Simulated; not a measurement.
# SeO: results and run times by method

SeO has 2 atoms, and is taken here as neutral and with spin multiplicity 5, which need not be its ground state. A run at the CCSDT(Q)/cc-pVDZ level (41 basis functions) finished in 22 s, on 1 thread of an AMD EPYC.

Neighbour distances: Se–O 1.63 Å. Single points, run with an electronic-structure code. Each run used 1 thread of an AMD EPYC.

| Method | Basis | Energy (hartree) | Correlation energy (hartree) | Dipole (D) | Wall time | Notes |
| --- | --- | --- | --- | --- | --- | --- |
| PBE | cc-pVDZ (41 functions) | −2475.99269 | – | – | 5.0 s | unrestricted |
| revPBE | cc-pVDZ (41 functions) | −2476.21106 | – | – | 5.5 s | unrestricted |
| r²SCAN | cc-pVDZ (41 functions) | −2476.38622 | – | 0.00 | 11 s | unrestricted; also forces |
| HF | cc-pVDZ (41 functions) | −2474.42348 | – | – | 3.2 s | unrestricted |
| B3LYP | cc-pVDZ (41 functions) | −2476.46157 | – | – | 4.3 s | unrestricted |
| HSE06 | cc-pVDZ (41 functions) | −2476.07182 | – | – | 5.5 s | unrestricted |
| ωB97M-V | cc-pVDZ (41 functions) | −2476.27310 | – | 0.15 | 18 s | unrestricted; also forces |
| B2PLYP | cc-pVDZ (41 functions) | −2475.94191 | – | – | 5.5 s | 15 frozen orbitals; unrestricted |
| MP2 | 6-31G* (50 functions) | −2474.58652 | −0.44119 | – | 12 s | no frozen orbitals; restricted open-shell |
| RPA@PBE | cc-pVDZ (41 functions) | −2474.77492 | −0.37361 | – | 7.5 s | 15 frozen orbitals; unrestricted |
| SC-NEVPT2(12,9) | cc-pVDZ (41 functions) | −2474.62741 | – | – | 9.0 s | frozen core; restricted open-shell; no search from other starts; also forces |
| CCSD(T) | cc-pVDZ (41 functions) | −2474.66830 | −0.24482 | – | 9.5 s | 15 frozen orbitals; unrestricted; also forces |
| CCSDT(Q) | cc-pVDZ (41 functions) | −2474.66927 | −0.24578 | – | 22 s | 15 frozen orbitals; unrestricted |

No ratio to PBE/cc-pVDZ is drawn for the higher levels, because of different settings or searches for a lower state. CCSDT(Q)/cc-pVDZ lies 0.97 millihartree below CCSD(T)/cc-pVDZ.

The CCSDT(Q)/cc-pVDZ run was launched with `dft run in.yaml --threads 1 --pin off --events-out ev --progress --plain --max-ram 2393MiB`.

Each time is the wall time of a single run on a host shared with other jobs, which makes it rough. The program was a development build of December 2026, and later builds may differ in speed. Unless noted, its times include a search for a lower state from other starts. Results belong to these settings; their convergence is not shown here.
